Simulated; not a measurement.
# How long does CCSD(T) take for SnN3H6F?

SnN3H6F (SMILES [NH2][Sn]([NH2])([NH2])[F]) has 11 atoms, and is taken here as neutral and with spin multiplicity 1. A run at the CCSD(T)/def2-TZVPP level (258 basis functions) finished in 4.6 min, on 4 threads of an Arm Neoverse V2. Every run below took under five minutes.

Neighbour distances: Sn–F 1.94 Å, Sn–N 2.00 Å, N–H 1.01 Å. Single points, computed with an electronic-structure code. Settings: core potential. Each one ran with 4 threads of an Arm Neoverse V2.

| Method | Basis | Energy (hartree) | Correlation energy (hartree) | HOMO–LUMO gap (eV) | Dipole (D) | Wall time | Notes |
| --- | --- | --- | --- | --- | --- | --- | --- |
| BLYP-D4 | def2-TZVPP (258 functions) | −482.10026 | – | 4.47 | – | 1.7 s |  |
| revPBE-D4 | def2-TZVPP (258 functions) | −482.17933 | – | 4.64 | – | 1.8 s |  |
| B97M-V | def2-TZVPP (258 functions) | −482.13608 | – | 5.18 | – | 8.0 s |  |
| r²SCAN-D4 | def2-TZVPP (258 functions) | −482.15163 | – | 5.26 | 0.54 | 3.8 s | also forces |
| HSE06-D4 | def2-TZVPP (258 functions) | −481.90946 | – | 6.25 | – | 2.7 s |  |
| PBE0-D4 | def2-TZVPP (258 functions) | −481.92409 | – | 7.04 | – | 2.6 s |  |
| r²SCANh-D4 | def2-TZVPP (258 functions) | −482.12396 | – | 6.15 | – | 4.2 s |  |
| B2PLYP | def2-TZVPP (258 functions) | −481.81198 | – | – | – | 4.8 s | 8 frozen orbitals |
| MP2 | def2-QZVPP (490 functions) | −481.34611 | −1.51390 | – | – | 18 s | 8 frozen orbitals |
| RPA@PBE | def2-TZVPP (258 functions) | −481.59733 | −1.85206 | – | – | 6.5 s | 8 frozen orbitals |
| CCSD(T) | def2-TZVPP (258 functions) | −481.09857 | −1.28266 | – | – | 4.6 min | 8 frozen orbitals |

At the same numerical settings on the same kind of machine, B2PLYP/def2-TZVPP took about 2.8 times as long as BLYP-D4/def2-TZVPP, RPA@PBE/def2-TZVPP about 3.8 times and CCSD(T)/def2-TZVPP about 160 times. No ratio to BLYP-D4/def2-TZVPP is drawn for r²SCAN-D4/def2-TZVPP or MP2/def2-QZVPP, since the runs differ in settings.

The CCSD(T)/def2-TZVPP run was launched with `dft run in.yaml --threads 4 --pin off --events-out ev --progress --plain --max-ram 10444MiB`.

Times are wall-clock times, each measured once on a shared host, where other jobs can slow it. The program was a development build of December 2026, and later builds may differ in speed. Unless noted, its times include a search for a lower state from other starts. The results hold for the settings shown, and need not be converged.
